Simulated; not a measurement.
The cost of calculations on TiSiH3O4Cl3

TiSiH3O4Cl3 has 12 atoms, and is taken here as neutral and with spin multiplicity 1. A run at the CCSD(T)/def2-TZVPP level (398 basis functions) needed 39 s, on one NVIDIA H100 GPU and 4 threads of an AMD EPYC 7R13 (Zen 3). Every run below took under a minute.

Neighbour distances include: Ti–Cl 2.18 to 2.19 Å, Ti–Si 3.32 Å, Ti–O 1.74 Å, Si–O 1.62 to 1.65 Å. Single points, run with an electronic-structure code. Each one ran with one NVIDIA H100 GPU and 4 threads of an AMD EPYC 7R13 (Zen 3).

Method     Basis                       Energy (hartree)  Correlation energy (hartree)  HOMO–LUMO gap (eV)  Dipole (D)  Wall time  Notes
LDA        def2-TZVPP (398 functions)  −2813.20845       –                             3.76                –           4.1 s
revPBE-D4  def2-TZVPP (398 functions)  −2822.48287       –                             3.80                –           5.5 s
B97M-V     def2-TZVPP (398 functions)  −2822.23717       –                             4.26                –           11 s
r²SCAN-D4  def2-TZVPP (398 functions)  −2822.69825       –                             4.18                2.68        9.0 s      also forces
HSE06-D4   def2-TZVPP (398 functions)  −2821.82298       –                             5.30                –           16 s
PBE0-D4    def2-TZVPP (398 functions)  −2821.87390       –                             6.08                –           7.0 s
ωB97X-V    def2-TZVPP (398 functions)  −2822.47115       –                             10.52               –           8.5 s
B2PLYP     def2-TZVPP (398 functions)  −2822.11363       –                             –                   –           6.5 s      29 frozen orbitals
MP2        def2-QZVPP (691 functions)  −2820.04934       −2.24416                      –                   –           9.0 s      29 frozen orbitals
RPA@PBE    def2-TZVPP (398 functions)  −2820.74791       −3.19057                      –                   –           7.0 s      29 frozen orbitals
CCSD(T)    def2-TZVPP (398 functions)  −2819.92541       −2.19819                      –                   –           39 s       29 frozen orbitals

No ratio to LDA/def2-TZVPP is drawn for the higher levels, because of different settings or a GPU on a shared host.

The CCSD(T)/def2-TZVPP run was launched with:
    dft run in.yaml --threads 4 --pin off --events-out ev --progress --plain --max-ram 66560MiB --backend cuda --devices 0, --max-vram 37GiB

Each time is the wall time of a single run on a host shared with other jobs, which makes it rough. Other jobs may have used the GPU too. The program was a development build of December 2026, and later builds may differ in speed. Unless noted, its times include a search for a lower state from other starts. Results belong to these settings; their convergence is not shown here.
